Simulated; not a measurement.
What SVWN5 and B2GP-PLYP cost for CH6NPSi

CH6NPSi has 10 atoms, and is taken here with a charge of −1 and with spin multiplicity 2. A run at the B2GP-PLYP/def2-TZVPP level (230 basis functions) needed 5.7 min, on 2 threads of an AMD EPYC.

Neighbour distances include: Si–P 2.26 Å, P–N 1.72 Å, C–N 1.26 Å, P–H 1.42 Å. Single point with forces, computed with an electronic-structure code. Settings: cc-pVTZ (212 functions); unrestricted. SVWN5 took 11 s on 2 threads of an AMD EPYC. Result: energy −724.06045 hartree.

Another geometry was used too. Neighbour distances include: Si–P 2.67 Å, P–N 1.59 Å, C–N 1.27 Å, P–H 1.46 Å. No bond of normal length joins CH5NPSi and H, which come within 1.46 Å. The geometry need not be a minimum. Single point with forces, run with an electronic-structure code. Settings: def2-TZVPP (230 functions); unrestricted. B2GP-PLYP (12 frozen orbitals) took 5.7 min on 2 threads of an AMD EPYC. Result: energy −726.68258 hartree.

The B2GP-PLYP/def2-TZVPP run was launched with:
    dft run in.yaml --threads 2 --pin off --events-out ev --progress --plain --max-ram 4352MiB

Times are wall-clock times, each measured once on a host shared with other jobs, which makes it rough. The program was a development build of December 2026, and later builds may differ in speed. Unless noted, its times include a search for a lower state from other starts. The results hold for the settings shown, and need not be converged.
